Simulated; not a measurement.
What r²SCAN and CCSD(T) cost for CH4OSi

CH4OSi (SMILES [CH2][SiH2][O-]) has 7 atoms, and is taken here with a charge of −1 and with spin multiplicity 2. A run at the CCSD(T)/def2-SVPD level (99 basis functions) took 12 s, on 2 threads of an Arm Neoverse V2. Every run below took under a minute.

Neighbour distances: Si–O 1.59 Å, Si–C 1.89 Å, Si–H 1.54 Å, C–H 1.10 Å. Single points, run with an electronic-structure code. Settings: unrestricted. Each run used 2 threads of an Arm Neoverse V2.

Method   Basis                        Energy (hartree)  Correlation energy (hartree)  Wall time  Notes
PBE0     def2-TZVPD (156 functions)   −405.03575        –                             3.0 s      also forces
MP2      def2-TZVPPD (193 functions)  −404.58175        −0.53303                      2.5 s      7 frozen orbitals
CCSD(T)  def2-SVPD (99 functions)     −404.29946        −0.49146                      12 s       7 frozen orbitals

No ratio to PBE0/def2-TZVPD is drawn for MP2/def2-TZVPPD or CCSD(T)/def2-SVPD, since the runs differ in settings.

Another geometry was used too. Neighbour distances: Si–O 1.54 Å, Si–C 1.87 Å, Si–H 1.52 Å, C–H 1.08 Å. Single point, computed with an electronic-structure code. Settings: def2-SVPD (99 functions); unrestricted; no search from other starts. r²SCAN-D4 took 2.0 s on 2 threads of an Arm Neoverse V2. Result: energy −404.96752 hartree.

The CCSD(T)/def2-SVPD run was launched with:
    dft run input.yaml --threads 2 --pin off --max-ram 4350MiB --events-out events.jsonl --progress --plain --runs-dir runs

Each time is the wall time of a single run on a shared host, where other jobs can slow it. The program was a development build of December 2026, and later builds may differ in speed. Unless noted, its times include a search for a lower state from other starts. The results hold for the settings shown, and need not be converged.
